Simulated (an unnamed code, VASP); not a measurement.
# K8Mg8F25: results and run times by method

The system is a supercell of composition K8Mg8F25. A relaxation of the atoms at the HSE06 level (41 atoms, 1×1×1 shifted k mesh) took 46 s in the unnamed code, on one NVIDIA GB300 GPU and 8 threads of an Arm Neoverse V2.

Starting cell: 41 atoms, edges of 7.983 Å, angles of 90°, 12.41 Å³ per atom. Relaxation of the atoms, computed with the unnamed code. Further output: populations and analysis of states. Settings: plane waves to 420 eV with PAW; a 1×1×1 shifted k mesh; spin-polarised; symmetry off. HSE06 took 46 s on one NVIDIA GB300 GPU and 8 threads of an Arm Neoverse V2. Result: gap 3.66 eV, net moment 1.00 μB.

Starting cell: 41 atoms, edges of 7.983 Å, angles of 90°, 12.41 Å³ per atom. Its atoms' positions may differ from those above. Relaxation of the atoms, run with VASP 6.6.1. Further output: populations. Settings: plane waves to 520 eV with PAW (F, K_sv, Mg); a 1×1×1 shifted k mesh; spin-polarised; symmetry off. PBEsol result: gap 1.03 eV, net moment 1.00 μB.

The HSE06 run was launched with `dft run in.yaml --threads 8 --pin off --max-ram 118750MiB --runs-dir r --events-out ev --progress --plain --backend cuda --devices 0,`.

Each time is the wall time of a single run on a shared host, where other jobs can slow it. Other jobs may have used the GPU too. The unnamed code was a development build of December 2026, and later builds may differ in speed. With spin, its times can include a search for a lower state. Gaps lie between the cell's highest filled and lowest empty level on the k mesh. The 1×1×1 mesh is coarse, and a denser one would cost more. Results belong to these settings; their convergence is not shown here.
